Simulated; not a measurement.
The cost of calculations on C3H2FN3

C3H2FN3 (SMILES Fc1ncncn1) has 9 atoms, and is taken here as neutral and with spin multiplicity 1. A run at the CCSD(T)/def2-SVP level (108 basis functions) took 19 s, on 2 threads of an Arm Neoverse V1. Every run below took under a minute.

Neighbour distances: C–F 1.31 Å, C–N 1.32 to 1.34 Å, C–H 1.10 Å. Single points, computed with an electronic-structure code. Each run used 2 threads of an Arm Neoverse V1.

Method   Basis                       Energy (hartree)  Correlation energy (hartree)  Wall time  Notes
MP2      def2-TZVPP (245 functions)  −378.98168        −1.27597                      9.3 s      7 frozen orbitals
CCSD(T)  def2-SVP (108 functions)    −378.34578        −1.08681                      19 s       7 frozen orbitals

No ratio is drawn from the two times, since the runs differ in settings.

Another geometry was used too. Neighbour distances: C–F 1.32 Å, C–N 1.32 Å, C–H 1.08 Å. Single point, run with an electronic-structure code. Settings: def2-SVP (108 functions); no search from other starts. r²SCAN-D4 took 2.2 s on 2 threads of an Arm Neoverse V1. Result: energy −379.13511 hartree.

The CCSD(T)/def2-SVP run was launched with:
    dft run input.yaml --threads 2 --pin off --max-ram 4350MiB --events-out events.jsonl --progress --plain --runs-dir runs

Times are wall-clock times, each measured once on a shared host, where other jobs can slow it. The times of the program are those of a development build of December 2026. Unless noted, its times include a search for a lower state from other starts. Results belong to these settings; their convergence is not shown here.
